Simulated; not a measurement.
# NH3S2O: results and run times by method

NH3S2O (SMILES O.[nH]1ss1) has 7 atoms, and is taken here as neutral and with spin multiplicity 1. A run at the r²SCAN-D4/def2-SVP level (79 basis functions) finished in 1.3 s, on 2 threads of an Intel Xeon 6975P-C (Granite Rapids). Every run below took under ten seconds.

Neighbour distances: S–S 2.03 Å, N–S 1.74 Å, O–H 0.96 Å, N–H 1.03 Å. No bond of normal length joins NHS2 and H2O, which come within 1.97 Å. Single points, computed with an electronic-structure code. Each run used 2 threads of an Intel Xeon 6975P-C (Granite Rapids).
- r²SCAN-D4 (def2-SVP, 79 functions; no search from other starts): 1.3 s; energy −927.60696 hartree
- HF (STO-3G, 31 functions): 0.16 s; energy −915.56470 hartree

No cost ratio is given, since the runs differ in settings.

The r²SCAN-D4/def2-SVP run was launched with `dft run input.yaml --threads 2 --pin off --max-ram 4350MiB --events-out events.jsonl --progress --plain --runs-dir runs`.

Each time is the wall time of a single run on a shared host, where other jobs can slow it. The times of the program are those of a development build of December 2026. Unless noted, its times include a search for a lower state from other starts. The results hold for the settings shown, and need not be converged.
